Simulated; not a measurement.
# How long does CCSD(T) take for C3H11GeNO?

C3H11GeNO (SMILES C[CH2][GeH]([NH2])[O]C) has 17 atoms, and is taken here as neutral and with spin multiplicity 1. A run at the CCSD(T)/def2-SVP level (157 basis functions) took 58 s, on 4 threads of an Arm Neoverse V1. Every run below took under a minute.

Neighbour distances include: Ge–O 1.81 Å, Ge–N 1.84 Å, Ge–C 1.96 Å, C–O 1.40 Å. Single points, computed with an electronic-structure code. Each one ran with 4 threads of an Arm Neoverse V1.
- MP2 (def2-TZVPP, 357 functions; 14 frozen orbitals): 12 s; energy −2326.06942 hartree, correlation energy −1.24512 hartree
- CCSD(T) (def2-SVP, 157 functions; 14 frozen orbitals): 58 s; energy −2325.37836 hartree, correlation energy −1.11252 hartree

No cost ratio is given, since the runs differ in settings.

Another geometry was used too. Neighbour distances include: Ge–O 1.79 Å, Ge–N 1.81 Å, Ge–C 2.00 Å, C–O 1.41 Å. Single point, run with an electronic-structure code. Settings: def2-SVP (157 functions); no search from other starts. r²SCAN-D4 took 2.4 s on 4 threads of an Arm Neoverse V1. Result: energy −2327.34098 hartree.

The CCSD(T)/def2-SVP run was launched with `dft run input.yaml --threads 4 --pin off --max-ram 7830MiB --events-out events.jsonl --progress --plain --runs-dir runs`.

Each time is the wall time of a single run on a shared host, where other jobs can slow it. The times of the program are those of a development build of December 2026. Unless noted, its times include a search for a lower state from other starts. The results hold for the settings shown, and need not be converged.
